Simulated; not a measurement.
The cost of calculations on AlSiS

AlSiS has 3 atoms, and is taken here as neutral and with spin multiplicity 6, which need not be its ground state. A run at the CCSDT(Q)/cc-pVTZ level (102 basis functions) took 49 s, on one NVIDIA H100 GPU and 2 threads of an AMD EPYC 7R13 (Zen 3). Every run below took under a minute.

Neighbour distances: Si–S 2.21 Å, Al–S 2.22 Å, Al–Si 2.36 Å. Single points, run with an electronic-structure code. Settings: cc-pVTZ (102 functions); unrestricted.

Method    Energy (hartree)  Correlation energy (hartree)  Wall time  Hardware                                            Notes
PBE       −929.49643        –                             7.5 s      1 × NVIDIA H100 + 2 threads, AMD EPYC 7R13 (Zen 3)
r²SCAN    −929.87663        –                             7.0 s      1 × NVIDIA H100 + 2 threads, AMD EPYC 7R13 (Zen 3)
HF        −928.27268        –                             11 s       1 thread, AMD EPYC 7R13 (Zen 3)
B3LYP     −929.98479        –                             6.5 s      1 × NVIDIA H100 + 2 threads, AMD EPYC 7R13 (Zen 3)
PBE0      −929.57737        –                             4.5 s      1 × NVIDIA H100 + 2 threads, AMD EPYC 7R13 (Zen 3)
ωB97M-V   −929.87211        –                             9.0 s      1 × NVIDIA H100 + 2 threads, AMD EPYC 7R13 (Zen 3)
B2PLYP    −929.57383        –                             3.7 s      1 × NVIDIA H100 + 2 threads, AMD EPYC 7R13 (Zen 3)  15 frozen orbitals
RPA@PBE   −928.75059        −0.51426                      30 s       1 × NVIDIA H100 + 2 threads, AMD EPYC 7R13 (Zen 3)  15 frozen orbitals
CCSD(T)   −928.58632        −0.31360                      38 s       1 × NVIDIA H100 + 2 threads, AMD EPYC 7R13 (Zen 3)  15 frozen orbitals
CCSDT(Q)  −928.58935        −0.31663                      49 s       1 × NVIDIA H100 + 2 threads, AMD EPYC 7R13 (Zen 3)  15 frozen orbitals

No ratio to PBE is drawn for the higher levels, because of searches for a lower state. CCSDT(Q) lies 3.03 millihartree below CCSD(T).

The CCSDT(Q) run was launched with:
    dft run in.yaml --threads 2 --pin off --events-out ev --progress --plain --max-ram 24576MiB --backend cuda --devices 0, --max-vram 18GiB

Times are wall-clock times, each measured once on a shared host, where other jobs can slow it. Other jobs may have used the GPU too. The times of the program are those of a development build of December 2026. Unless noted, its times include a search for a lower state from other starts. The results hold for the settings shown, and need not be converged.
